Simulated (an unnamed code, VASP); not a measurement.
# AgBiI4 at 2 levels of theory: results, times and hardware

The system is a crystal of composition AgBiI4. A relaxation of cell and atoms at the r²SCAN+rVV10 level (6 atoms, 4×6×4 k mesh) took 4.9 h in VASP, with 1 MPI rank on an Intel Xeon (Emerald Rapids).

Starting cell: 6 atoms, space group P2/m, edges of 6.873, 4.297 and 7.503 Å, angles of 90°, 88.1° and 90°, 36.91 Å³ per atom. Relaxation of cell and atoms, run with VASP 6.6.1. Settings: plane waves to 550 eV with PAW (Ag, Bi_d, I); a 4×6×4 k mesh; no spin polarisation. r²SCAN+rVV10 took 4.9 h with 1 MPI rank on an Intel Xeon (Emerald Rapids). Result: relaxed volume 37.65 Å³/atom, gap 1.51 eV.

The time of r²SCAN+rVV10 includes a first relaxation with PBE, which took 2.4 h.

Starting cell: 6 atoms, space group P1, edges of 6.970, 4.341 and 7.518 Å, angles of 89.8°, 87.7° and 88.8°, 37.87 Å³ per atom. Relaxation of cell and atoms, computed with the unnamed code. Further output: fields on a grid. Settings: plane waves to 420 eV with PAW; a 4×4×2 k mesh; no spin polarisation. PBEsol result: relaxed volume 36.90 Å³/atom, gap 1.14 eV.

Each step of the r²SCAN+rVV10 run was launched with `mpirun -np 1 vasp_std > vasp.out`.

Each time is the wall time of a single run on a host shared with other jobs, which makes it rough. Gaps are read on the k mesh, which can miss the band edges. Results belong to these settings; their convergence is not shown here.
